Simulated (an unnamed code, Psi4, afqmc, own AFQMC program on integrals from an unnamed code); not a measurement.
How long does CCSDT(Q) take for CH2O?

CH2O has 4 atoms, and is taken here with a charge of +1 and with spin multiplicity 2. A run at the CCSDT(Q)/cc-pVTZ level (88 basis functions) finished in 33 s in the unnamed code, on one NVIDIA H100 GPU and 2 threads of an AMD EPYC 7R13 (Zen 3).

Neighbour distances: C–O 1.20 Å, C–H 1.11 Å. Single points, run with the unnamed code. Settings: unrestricted.

Method    Basis                       Energy (hartree)  Correlation energy (hartree)  Wall time  Hardware                                            Notes
PBE       cc-pVTZ (88 functions)      −114.02152        –                             18 s       1 × NVIDIA H100 + 2 threads, AMD EPYC 7R13 (Zen 3)
revPBE    cc-pVTZ (88 functions)      −114.12338        –                             54 s       1 × NVIDIA H100 + 2 threads, AMD EPYC 7R13 (Zen 3)
r²SCAN    cc-pVTZ (88 functions)      −114.09084        –                             27 s       1 × NVIDIA H100 + 2 threads, AMD EPYC 7R13 (Zen 3)
HF        cc-pVTZ (88 functions)      −113.56561        –                             0.39 s     1 thread, AMD EPYC 7R13 (Zen 3)
B3LYP     cc-pVTZ (88 functions)      −114.15139        –                             39 s       1 × NVIDIA H100 + 2 threads, AMD EPYC 7R13 (Zen 3)
PBE0      cc-pVTZ (88 functions)      −114.01973        –                             50 s       1 × NVIDIA H100 + 2 threads, AMD EPYC 7R13 (Zen 3)
ωB97M-V   cc-pVTZ (88 functions)      −114.10649        –                             28 s       1 × NVIDIA H100 + 2 threads, AMD EPYC 7R13 (Zen 3)
B2PLYP    cc-pVTZ (88 functions)      −114.06515        –                             16 s       1 × NVIDIA H100 + 2 threads, AMD EPYC 7R13 (Zen 3)  2 frozen orbitals
RPA@PBE   cc-pVTZ (88 functions)      −114.11147        −0.58636                      18 s       1 × NVIDIA H100 + 2 threads, AMD EPYC 7R13 (Zen 3)  2 frozen orbitals
CCSD(T)   cc-pVTZ (88 functions)      −113.93673        −0.37111                      20 s       1 × NVIDIA H100 + 2 threads, AMD EPYC 7R13 (Zen 3)  2 frozen orbitals
CCSD(T)   def2-QZVPP (174 functions)  −113.96777        −0.39237                      3.9 s      1 × NVIDIA H100 + 1 thread, AMD EPYC 7R13 (Zen 3)   2 frozen orbitals
CCSDT(Q)  cc-pVTZ (88 functions)      −113.93867        −0.37306                      33 s       1 × NVIDIA H100 + 2 threads, AMD EPYC 7R13 (Zen 3)  2 frozen orbitals

No ratio to PBE/cc-pVTZ is drawn for the higher levels, because of different hardware or settings or searches for a lower state. CCSDT(Q)/cc-pVTZ lies 1.94 millihartree below CCSD(T)/cc-pVTZ. A busy host probably lengthened several of these runs.

Neighbour distances: C–O 1.20 Å, C–H 1.11 Å. Single points, run with Psi4 1.11. Settings: def2-TZVPP (90 functions); unrestricted.

Method   Energy (hartree)  Correlation energy (hartree)  Notes
PBE      −114.02616        –                             also forces
r²SCAN   −114.09476        –                             also forces
HF       −113.57017        –                             also forces
B3LYP    −114.15583        –                             also forces
B2PLYP   −114.06905        –                             2 frozen orbitals; density fitting for correlation
MP2      −113.89653        −0.32636                      2 frozen orbitals
MP3      −113.91406        −0.34389                      2 frozen orbitals
CCSD(T)  −113.93927        −0.36910                      2 frozen orbitals

MP2 gives 88 % of the correlation energy of CCSD(T). The T1 diagnostic reaches 0.055, so coupled cluster is less dependable here than usual.

Neighbour distances: C–O 1.20 Å, C–H 1.11 Å. Single point, computed with afqmc (an in-house AFQMC program). Settings: cc-pVDZ (38 functions); unrestricted; 11 correlated electrons; integrals made beforehand. AFQMC/CISD (phaseless, with the CISD trial state; statistical error 0.20 millihartree) result: energy −113.83609 hartree.

Neighbour distances: C–O 1.20 Å, C–H 1.11 Å. Single points, run with the unnamed code. Settings: unrestricted. Each one ran with 1 thread of an Arm Neoverse V1.

Method   Basis                      Energy (hartree)  Wall time  Notes
PBE      def2-TZVPP (90 functions)  −114.02616        3.9 s
full CI  STO-3G (12 functions)      −112.20482        0.42 s     2 frozen orbitals

No cost ratio is given, since the runs differ in settings.

The CCSDT(Q)/cc-pVTZ run was launched with:
    dft run in.yaml --threads 2 --pin off --events-out ev --progress --plain --max-ram 24576MiB --backend cuda --devices 0, --max-vram 18GiB

Each time is the wall time of a single run on a shared host, where other jobs can slow it. Other jobs may have used the GPU too. The unnamed code was a development build of December 2026, and later builds may differ in speed. Unless noted, its times include a search for a lower state from other starts. The results hold for the settings shown, and need not be converged.
